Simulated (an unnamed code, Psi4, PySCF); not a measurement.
# What PBE and CCSD(T) cost for CHCl3

CHCl3 has 5 atoms, and is taken here as neutral and with spin multiplicity 1. A run at the CCSD(T)/cc-pV(Q+d)Z level (277 basis functions) took 3.9 s in the unnamed code, on one NVIDIA H100 GPU and 2 threads of an AMD EPYC 7R13 (Zen 3).

Neighbour distances: C–Cl 1.76 Å, C–H 1.09 Å. Single points, computed with the unnamed code.

| Method | Basis | Energy (hartree) | Correlation energy (hartree) | HOMO–LUMO gap (eV) | Wall time | Hardware | Notes |
| --- | --- | --- | --- | --- | --- | --- | --- |
| PBE | STO-3G (33 functions) | −1403.11999 | – | 6.60 | 0.57 s | 1 thread, AMD EPYC 7R13 (Zen 3) |  |
| revPBE | STO-3G (33 functions) | −1403.51622 | – | – | 0.55 s | 1 thread, AMD EPYC 7R13 (Zen 3) |  |
| r²SCAN | STO-3G (33 functions) | −1403.73954 | – | – | 1.2 s | 1 thread, AMD EPYC 7R13 (Zen 3) |  |
| HF | STO-3G (33 functions) | −1401.69438 | – | – | 0.29 s | 1 thread, AMD EPYC 7R13 (Zen 3) | unrestricted |
| B3LYP | STO-3G (33 functions) | −1403.75611 | – | – | 0.63 s | 1 thread, AMD EPYC 7R13 (Zen 3) |  |
| PBE0 | STO-3G (33 functions) | −1403.34063 | – | 9.51 | 0.57 s | 1 thread, AMD EPYC 7R13 (Zen 3) |  |
| ωB97M-V | STO-3G (33 functions) | −1403.92908 | – | 14.28 | 2.7 s | 1 thread, AMD EPYC 7R13 (Zen 3) |  |
| B2PLYP | STO-3G (33 functions) | −1403.22224 | – | – | 0.94 s | 1 thread, AMD EPYC 7R13 (Zen 3) | 16 frozen orbitals |
| RPA@PBE | STO-3G (33 functions) | −1401.85062 | −0.17006 | – | 0.80 s | 1 thread, AMD EPYC 7R13 (Zen 3) | 16 frozen orbitals |
| FIC-NEVPT4(SD)(8,8) | STO-3G (33 functions) | −1401.80006 | – | – | 4.3 s | 1 thread, AMD EPYC 7R13 (Zen 3) | frozen core |
| SC-NEVPT2(8,8) | STO-3G (33 functions) | −1401.79691 | – | – | 3.5 s | 1 thread, AMD EPYC 7R13 (Zen 3) | frozen core |
| CCSD(T) | STO-3G (33 functions) | −1401.80017 | −0.10579 | – | 0.33 s | 1 thread, AMD EPYC 7R13 (Zen 3) | 16 frozen orbitals |
| CCSD(T) | cc-pV(Q+d)Z (277 functions) | −1417.90915 | −0.89194 | – | 3.9 s | 1 × NVIDIA H100 + 2 threads, AMD EPYC 7R13 (Zen 3) | 16 frozen orbitals |
| BCCD(T) | STO-3G (33 functions) | −1401.80016 | −0.10578 | – | 0.34 s | 1 thread, AMD EPYC 7R13 (Zen 3) | 16 frozen orbitals |
| CCSDT(Q) | STO-3G (33 functions) | −1401.80065 | −0.10626 | – | 1.2 s | 1 thread, AMD EPYC 7R13 (Zen 3) | 16 frozen orbitals |
| CCSDTQ | STO-3G (33 functions) | −1401.80066 | −0.10626 | – | 31 s | 1 thread, AMD EPYC 7R13 (Zen 3) | 16 frozen orbitals |
| full CI | STO-3G (33 functions) | −1401.80066 | – | – | 7.0 s | 1 thread, AMD EPYC 7R13 (Zen 3) | 16 frozen orbitals |

On like hardware and at like settings, SC-NEVPT2(8,8)/STO-3G took about 2.9 times as long as r²SCAN/STO-3G, CCSDTQ/STO-3G about 25 times and full CI/STO-3G about 5.8 times. No ratio to r²SCAN/STO-3G is drawn for some of the others, because of different hardware or settings or a very short run. CCSDTQ/STO-3G lies 0.49 millihartree below CCSD(T)/STO-3G.

Another geometry was used too. Neighbour distances: C–Cl 1.77 Å, C–H 1.09 Å. Single points, computed with PySCF 2.14.0. Each one ran with 1 thread of an Arm Neoverse V2.

| Method | Basis | Energy (hartree) | Correlation energy (hartree) | HOMO–LUMO gap (eV) | Dipole (D) | Notes |
| --- | --- | --- | --- | --- | --- | --- |
| PBE | 6-311+G** (118 functions) | −1418.72744 | – | 5.42 | 1.17 |  |
| r²SCAN | 6-311+G** (118 functions) | −1419.21884 | – | 5.94 | 1.23 |  |
| B3LYP | 6-311+G** (118 functions) | −1419.37874 | – | 7.33 | 1.21 |  |
| B2PLYP | 6-311+G** (118 functions) | −1418.85533 | – | – | – | 16 frozen orbitals |
| G₀W₀@BP86 | cc-pVDZ (73 functions) | – | – | 12.43 | – |  |
| CCSD(T) | 6-311+G** (118 functions) | −1417.58579 | −0.62582 | – | – | 16 frozen orbitals |

The GW gap is that between quasiparticle levels.

Another geometry was used too. Neighbour distances: C–Cl 1.76 Å, C–H 1.08 Å. Single points, run with Psi4 1.11. Settings: 6-311+G** (118 functions).

| Method | Energy (hartree) | Correlation energy (hartree) | HOMO–LUMO gap (eV) | Dipole (D) | Notes |
| --- | --- | --- | --- | --- | --- |
| PBE | −1418.72717 | – | 5.50 | 1.13 | also forces |
| r²SCAN | −1419.21859 | – | 6.03 | 1.19 | also forces |
| HF | −1416.96045 | – | 14.23 | 1.31 | also forces |
| ωB97M-V | −1419.25453 | – | 12.17 | 1.19 |  |
| B2PLYP | −1418.85536 | – | – | – | 16 frozen orbitals; density fitting for correlation |
| MP2 | −1417.52723 | −0.56678 | – | – | 16 frozen orbitals |
| MP3 | −1417.56157 | −0.60113 | – | – | 16 frozen orbitals |
| CCSD | −1417.56636 | −0.60592 | – | – | 16 frozen orbitals |

MP2 gives 94 % of the correlation energy of CCSD.

Neighbour distances at the start: C–Cl 1.77 Å, C–H 1.09 Å. Geometry optimisations, run with the unnamed code. Settings: def2-TZVPP (171 functions). Hardware for each run: 4 threads of an Intel Xeon 6975P-C (Granite Rapids).

| Method | Energy (hartree) | Correlation energy (hartree) | Dipole (D) | Wall time | Notes |
| --- | --- | --- | --- | --- | --- |
| PBE | −1418.74409 | – | 1.03 | 6.2 s |  |
| r²SCAN | −1419.23795 | – | 1.10 | 9.4 s |  |
| B3LYP | −1419.39307 | – | 1.08 | 12 s |  |
| MP2 | −1417.71819 | −0.73919 | – | 22 s | 16 frozen orbitals |

No ratio to PBE is drawn for r²SCAN, B3LYP or MP2, because of possibly different numbers of steps.

The CCSD(T)/cc-pV(Q+d)Z run was launched with `dft run in.yaml --threads 2 --pin off --events-out ev --progress --plain --max-ram 15360MiB --backend cuda --devices 0, --max-vram 18GiB`.

Times are wall-clock times, each measured once on a shared host, where other jobs can slow it. Other jobs may have used the GPU too. The times of the unnamed code are those of a development build of December 2026. Unless noted, its times include a search for a lower state from other starts. Results belong to these settings; their convergence is not shown here.
